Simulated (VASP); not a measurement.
What PBE and r²SCAN cost for Mg5Te3

The system is a crystal of composition Mg5Te3. A run at the r²SCAN level (8 atoms, 6×6×6 k mesh) needed 6.7 min in VASP, with 1 MPI rank on an AMD EPYC (Zen 5). Every run below took under ten minutes.

Cell: 8 atoms, space group Pm-3m, edges of 6.023 Å, angles of 90°, 27.31 Å³ per atom. Single points, computed with VASP 6.6.1. Settings: a 6×6×6 k mesh; no spin polarisation. Each run used 1 MPI rank on an AMD EPYC (Zen 5).

Method  Basis                 Gap (eV)  Pressure (GPa)  Wall time
PBE     PAW (Mg, Te), 600 eV  none      0.0             1.9 min
r²SCAN  PAW (Mg, Te), 660 eV  none      −0.8            6.7 min

No ratio is drawn from the two times, since the runs differ in settings. The time of r²SCAN includes a first step with PBE, which took 1.7 min.

Each step of the r²SCAN run was launched with:
    mpirun -np 1 vasp_std > vasp.out

Each time is the wall time of a single run on a shared host, where other jobs can slow it. Results belong to these settings; their convergence is not shown here.
